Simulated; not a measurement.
# What r²SCAN and CCSD(T) cost for C5H4N2OSe

C5H4N2OSe (SMILES N=Cc1ncc(C=O)[se]1) has 13 atoms, and is taken here as neutral and with spin multiplicity 1. A run at the CCSD(T)/def2-SVP level (164 basis functions) took 68 s, on 4 threads of an Arm Neoverse V2.

Neighbour distances include: C–Se 1.86 to 1.89 Å, C–O 1.21 Å, C–N 1.28 to 1.35 Å, C–C 1.39 to 1.47 Å. Single points, computed with an electronic-structure code. Each run used 4 threads of an Arm Neoverse V2.
- MP2 (def2-TZVPP, 352 functions; 17 frozen orbitals): 13 s; energy −2777.04243 hartree, correlation energy −1.68001 hartree
- CCSD(T) (def2-SVP, 164 functions; 17 frozen orbitals): 68 s; energy −2776.10198 hartree, correlation energy −1.47060 hartree

No cost ratio is given, since the runs differ in settings.

Another geometry was used too. Neighbour distances include: C–Se 1.86 to 1.91 Å, C–O 1.21 Å, C–N 1.26 to 1.33 Å, C–C 1.38 to 1.45 Å. Single point, computed with an electronic-structure code. Settings: def2-SVP (164 functions); no search from other starts. r²SCAN-D4 took 2.1 s on 4 threads of an Arm Neoverse V2. Result: energy −2778.39769 hartree.

The CCSD(T)/def2-SVP run was launched with `dft run input.yaml --threads 4 --pin off --max-ram 7830MiB --events-out events.jsonl --progress --plain --runs-dir runs`.

Times are wall-clock times, each measured once on a host shared with other jobs, which makes it rough. The program was a development build of December 2026, and later builds may differ in speed. Unless noted, its times include a search for a lower state from other starts. Results belong to these settings; their convergence is not shown here.
